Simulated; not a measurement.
# LiCl at 3 levels of theory: results, times and hardware

The system is a crystal of composition LiCl. A run at the r²SCAN level (6 atoms, 4×6×4 k mesh) took 36 s, on 1 thread of an Arm Neoverse V1, building on an earlier run. Every run below took under five minutes.

Cell: 6 atoms, space group Pm, edges of 6.249, 3.601 and 6.281 Å, angles of 90°, 116° and 90°, 21.18 Å³ per atom. Single points, computed with an electronic-structure code. Settings: a 4×6×4 k mesh; no spin polarisation. Each run used 1 thread of an Arm Neoverse V1.

| Method | Basis | Gap (eV) | Pressure (GPa) | Largest force (eV/Å) | Wall time | Notes |
| --- | --- | --- | --- | --- | --- | --- |
| PBE | PAW, 420 eV | 5.53 | – | – | 36 s | started from an earlier run; also bands on a path |
| PBEsol | PAW, 420 eV | 5.39 | −1.0 | 0.088 | 1.7 min | also forces, stress, bands on a path, DOS, Bader charges and populations |
| r²SCAN | PAW, 500 eV | 6.19 | – | – | 36 s | started from an earlier run; also analysis of states |

No ratio to PBE is drawn for r²SCAN, since the runs differ in settings.

The r²SCAN run was launched with `dft run input.yaml --threads 1 --pin off --max-ram 2560MiB --backend cpu --events-out ev --progress --plain --runs-dir out`.

Each time is the wall time of a single run on a host shared with other jobs, which makes it rough. The times of the program are those of a development build of December 2026. Gaps are read on the k mesh, which can miss the band edges. The results hold for the settings shown, and need not be converged.
